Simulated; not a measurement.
What r²SCAN and CCSD(T) cost for C5H5FS

C5H5FS (SMILES Cc1csc(F)c1) has 12 atoms, and is taken here as neutral and with spin multiplicity 1. A run at the CCSD(T)/def2-SVP level (127 basis functions) finished in 19 s, on 2 threads of an Intel Xeon Platinum 8488C (Sapphire Rapids). Every run below took under a minute.

Neighbour distances: C–S 1.73 Å, C–F 1.33 Å, C–C 1.37 to 1.50 Å, C–H 1.09 to 1.10 Å. Single points, computed with an electronic-structure code. Hardware for each run: 2 threads of an Intel Xeon Platinum 8488C (Sapphire Rapids).

Method   Basis                       Energy (hartree)  Correlation energy (hartree)  Wall time  Notes
MP2      def2-TZVPP (298 functions)  −690.53970        −1.22510                      11 s       11 frozen orbitals
CCSD(T)  def2-SVP (127 functions)    −689.89701        −1.06129                      19 s       11 frozen orbitals

No ratio is drawn from the two times, since the runs differ in settings.

Another geometry was used too. Neighbour distances: C–S 1.73 Å, C–F 1.33 Å, C–C 1.35 to 1.49 Å, C–H 1.07 to 1.09 Å. Single point, run with an electronic-structure code. Settings: def2-SVP (127 functions); no search from other starts. r²SCAN-D4 took 1.8 s on 2 threads of an Intel Xeon Platinum 8488C (Sapphire Rapids). Result: energy −691.02854 hartree, HOMO–LUMO gap 4.83 eV.

The CCSD(T)/def2-SVP run was launched with:
    dft run input.yaml --threads 2 --pin off --max-ram 5220MiB --events-out events.jsonl --progress --plain --runs-dir runs

Each time is the wall time of a single run on a host shared with other jobs, which makes it rough. The program was a development build of December 2026, and later builds may differ in speed. Unless noted, its times include a search for a lower state from other starts. The results hold for the settings shown, and need not be converged.
